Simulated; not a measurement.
How long does CCSD(T) take for Si2PH9O?

Si2PH9O has 13 atoms, and is taken here as neutral and with spin multiplicity 1. A run at the CCSD(T)/def2-TZVPP level (283 basis functions) took 86 s, on 8 threads of an Arm Neoverse V2. Every run below took under five minutes.

Neighbour distances include: Si–P 2.25 Å, Si–O 1.63 Å, P–H 1.42 Å, Si–H 1.48 to 1.49 Å. No bond of normal length joins Si2PH7O and H2, which come within 2.86 Å. The geometry need not be a minimum. Single points, run with an electronic-structure code. Each run used 8 threads of an Arm Neoverse V2.

Method     Basis                       Energy (hartree)  Correlation energy (hartree)  HOMO–LUMO gap (eV)  Wall time  Notes
BLYP-D4    def2-TZVPP (283 functions)  −1001.07277       –                             –                   1.4 s
PBE-D4     def2-TZVPP (283 functions)  −1000.53522       –                             –                   1.4 s
B97M-V     def2-TZVPP (283 functions)  −1000.83427       –                             –                   6.0 s
r²SCAN-D4  def2-TZVPP (283 functions)  −1000.97209       –                             –                   2.6 s
HF         STO-3G (41 functions)       −987.18842        –                             –                   0.10 s
B3LYP-D4   def2-TZVPP (283 functions)  −1001.18354       –                             –                   1.7 s
PBE0-D4    def2-TZVPP (283 functions)  −1000.63212       –                             7.47                2.0 s
ωB97M-V    def2-TZVPP (283 functions)  −1000.97581       –                             –                   6.0 s
PBE-QIDH   def2-TZVPP (283 functions)  −1000.36341       –                             –                   3.5 s      16 frozen orbitals
MP2        def2-QZVPP (537 functions)  −999.59955        −0.72757                      –                   13 s       16 frozen orbitals
RPA@PBE    def2-TZVPP (283 functions)  −1000.00233       −1.22841                      –                   3.2 s      16 frozen orbitals
CCSD(T)    def2-TZVPP (283 functions)  −999.60709        −0.76846                      –                   86 s       16 frozen orbitals

On like hardware and at like settings, PBE-QIDH/def2-TZVPP took about 2.6 times as long as PBE-D4/def2-TZVPP, RPA@PBE/def2-TZVPP about 2.3 times and CCSD(T)/def2-TZVPP about 63 times. No ratio to PBE-D4/def2-TZVPP is drawn for MP2/def2-QZVPP, since the runs differ in settings.

The CCSD(T)/def2-TZVPP run was launched with:
    dft run in.yaml --threads 8 --pin off --events-out ev --progress --plain --max-ram 19148MiB

Each time is the wall time of a single run on a host shared with other jobs, which makes it rough. The program was a development build of December 2026, and later builds may differ in speed. Unless noted, its times include a search for a lower state from other starts. Results belong to these settings; their convergence is not shown here.
